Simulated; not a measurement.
# The cost of calculations on C5H5F3S

C5H5F3S (SMILES FC1C=CSC(F)C1F) has 14 atoms, and is taken here as neutral and with spin multiplicity 1. A run at the r²SCAN-D4/def2-SVP level (155 basis functions) took 2.3 s, on 4 threads of an Arm Neoverse V1. Every run below took under ten seconds.

Neighbour distances: C–S 1.75 to 1.83 Å, C–F 1.37 Å, C–C 1.32 to 1.53 Å, C–H 1.08 to 1.10 Å. Single points, run with an electronic-structure code. Hardware for each run: 4 threads of an Arm Neoverse V1.

| Method | Basis | Energy (hartree) | Wall time | Notes |
| --- | --- | --- | --- | --- |
| r²SCAN-D4 | def2-SVP (155 functions) | −890.46334 | 2.3 s | no search from other starts |
| HF | STO-3G (54 functions) | −877.20464 | 0.26 s |  |

No cost ratio is given, since the runs differ in settings.

The r²SCAN-D4/def2-SVP run was launched with `dft run input.yaml --threads 4 --pin off --max-ram 7830MiB --events-out events.jsonl --progress --plain --runs-dir runs`.

Times are wall-clock times, each measured once on a shared host, where other jobs can slow it. The program was a development build of December 2026, and later builds may differ in speed. Unless noted, its times include a search for a lower state from other starts. The results hold for the settings shown, and need not be converged.
